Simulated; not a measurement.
# What HF and r²SCAN cost for C2H3Al

C2H3Al (SMILES C=[C-][AlH+]) has 6 atoms, and is taken here as neutral and with spin multiplicity 1. A run at the r²SCAN-D4/def2-SVP level (61 basis functions) took 1.4 s, on 2 threads of an Intel Xeon at 2.5 GHz (Skylake/Cascade Lake). Every run below took under ten seconds.

Neighbour distances: Al–C 1.92 Å, C–C 1.33 Å, Al–H 1.61 Å, C–H 1.08 to 1.09 Å. Single points, run with an electronic-structure code. Each run used 2 threads of an Intel Xeon at 2.5 GHz (Skylake/Cascade Lake).
- r²SCAN-D4 (def2-SVP, 61 functions; no search from other starts): 1.4 s; energy −320.07012 hartree
- HF (STO-3G, 22 functions): 0.21 s; energy −315.33452 hartree

No cost ratio is given, since the runs differ in settings.

The r²SCAN-D4/def2-SVP run was launched with `dft run input.yaml --threads 2 --pin off --max-ram 4350MiB --events-out events.jsonl --progress --plain --runs-dir runs`.

Times are wall-clock times, each measured once on a shared host, where other jobs can slow it. The program was a development build of December 2026, and later builds may differ in speed. Unless noted, its times include a search for a lower state from other starts. Results belong to these settings; their convergence is not shown here.
